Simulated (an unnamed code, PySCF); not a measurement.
# The cost of calculations on C3H5NS2Si

C3H5NS2Si (SMILES [SiH3]Sc1cnsc1) has 12 atoms, and is taken here as neutral and with spin multiplicity 1.

Neighbour distances include: Si–S 2.16 Å, N–S 1.63 Å, C–S 1.71 to 1.76 Å, C–N 1.30 Å. Single points, computed with the unnamed code. Hardware for each run: 4 threads of an Arm Neoverse V2.
- r²SCAN-D4 (def2-SVP, 135 functions; no search from other starts): 1.8 s; energy −1257.30426 hartree
- HF (STO-3G, 52 functions): 0.18 s; energy −1240.81344 hartree

No cost ratio is given, since the runs differ in settings.

Another geometry was used too. Neighbour distances include: Si–S 2.15 Å, N–S 1.63 Å, C–S 1.71 to 1.76 Å, C–N 1.30 Å. NMR calculation, computed with PySCF 2.14.0 (with in-house routines). Settings: pcSseg-1 (165 functions); density fitting; PBE0. Result: mean C shielding 35.1 ppm, mean H shielding 25.52 ppm, HOMO–LUMO gap 5.88 eV.

The r²SCAN-D4/def2-SVP run was launched with `dft run input.yaml --threads 4 --pin off --max-ram 7830MiB --events-out events.jsonl --progress --plain --runs-dir runs`.

Times are wall-clock times, each measured once on a shared host, where other jobs can slow it. The unnamed code was a development build of December 2026, and later builds may differ in speed. Unless noted, its times include a search for a lower state from other starts. The results hold for the settings shown, and need not be converged.
